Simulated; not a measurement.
# C19H21N3S3Si2 at 3 levels of theory: results, times and hardware

C19H21N3S3Si2 has 48 atoms, and is taken here with a charge of −1 and with spin multiplicity 2. A run at the PBE0-D4/def2-TZVP level (993 basis functions) needed 26 s, on one NVIDIA H100 GPU and 2 threads of an AMD EPYC 7R13 (Zen 3). Every run below took under a minute.

Neighbour distances include: C–S 1.73 to 1.77 Å, Si–C 1.85 to 1.88 Å, C–N 1.32 to 1.35 Å, C–C 1.23 to 1.44 Å. Single points, run with an electronic-structure code. Settings: def2-TZVP (993 functions); unrestricted; no search from other starts; density fitting. Each one ran with one NVIDIA H100 GPU and 2 threads of an AMD EPYC 7R13 (Zen 3).

| Method | Energy (hartree) | Wall time | Notes |
| --- | --- | --- | --- |
| LDA | −2660.45421 | 9.5 s | started from an earlier run |
| PBE-D4 | −2673.05935 | 19 s | started from an earlier run |
| PBE0-D4 | −2673.25146 | 26 s |  |

No ratio to PBE-D4 is drawn for PBE0-D4, since the runs differ in settings.

The PBE0-D4 run was launched with `dft run in.yaml --threads 2 --pin off --events-out ev --progress --plain --max-ram 32768MiB --backend cuda --devices 0, --max-vram 18GiB`.

Times are wall-clock times, each measured once on a shared host, where other jobs can slow it. Other jobs may have used the GPU too. The times of the program are those of a development build of December 2026. The results hold for the settings shown, and need not be converged.
